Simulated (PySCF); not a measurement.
# C5H8F2O2: results and run times by method

C5H8F2O2 (SMILES CC1(OC(F)F)CCO1) has 17 atoms, and is taken here as neutral and with spin multiplicity 1. An NMR calculation at the PBE0/pcSseg-1 level (193 basis functions) took 29 s in PySCF, on 1 thread of an Arm Neoverse V1.

Neighbour distances: C–F 1.34 to 1.36 Å, C–O 1.35 to 1.44 Å, C–C 1.52 to 1.53 Å, C–H 1.08 to 1.10 Å. NMR calculations, computed with PySCF 2.14.0 (with in-house routines). Settings: density fitting. Each run used 1 thread of an Arm Neoverse V1.

| Method | Basis | Mean C shielding (ppm) | Mean H shielding (ppm) | HOMO–LUMO gap (eV) | Wall time | Notes |
| --- | --- | --- | --- | --- | --- | --- |
| PBE | pcSseg-0 (97 functions) | 111.2 | 29.55 | 7.34 | 15 s |  |
| PBE0 | pcSseg-1 (193 functions) | 113.3 | 28.25 | 9.75 | 29 s | continuum solvent, dimethylsulfoxide; also field gradients |

No cost ratio is given, since the runs differ in settings.

Times are wall-clock times, each measured once on a shared host, where other jobs can slow it. The results hold for the settings shown, and need not be converged.
